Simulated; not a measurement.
How long does r²SCAN take for Be2CdSb2?

The system is a crystal of composition Be2CdSb2. A relaxation of cell and atoms at the r²SCAN+rVV10 level (10 atoms, 6×6×6 k mesh) took 3.6 min, on 2 threads of an AMD EPYC 7R13 (Zen 3). Every run below took under five minutes.

Starting cell: 10 atoms, space group Ibam, edges of 7.164 Å, angles of 128.9°, 70.3° and 135.1°, 19.79 Å³ per atom. Relaxation of cell and atoms, run with an electronic-structure code. Settings: plane waves to 500 eV with PAW; a 6×6×6 k mesh; no spin polarisation. r²SCAN+rVV10 took 3.6 min on 2 threads of an AMD EPYC 7R13 (Zen 3). Result: relaxed volume 20.56 Å³/atom, no gap.

Starting cell: 20 atoms, space group P1, edges of 7.171, 14.305 and 7.114 Å, angles of 128.4°, 70.5° and 134.4°, 20.09 Å³ per atom. Relaxation of cell and atoms, run with an electronic-structure code. Further output: fields on a grid. Settings: plane waves to 420 eV with PAW; a 4×4×4 k mesh; no spin polarisation. PBEsol took 3.3 min on one NVIDIA H100 GPU and 2 threads of an AMD EPYC 7R13 (Zen 3). Result: relaxed volume 20.18 Å³/atom, no gap.

The r²SCAN+rVV10 run was launched with:
    dft run input.yaml --threads 2 --pin off --max-ram 29491MiB --backend cpu --events-out ev --progress --plain --runs-dir out

Times are wall-clock times, each measured once on a host shared with other jobs, which makes it rough. Other jobs may have used the GPU too. The times of the program are those of a development build of December 2026. Results belong to these settings; their convergence is not shown here.
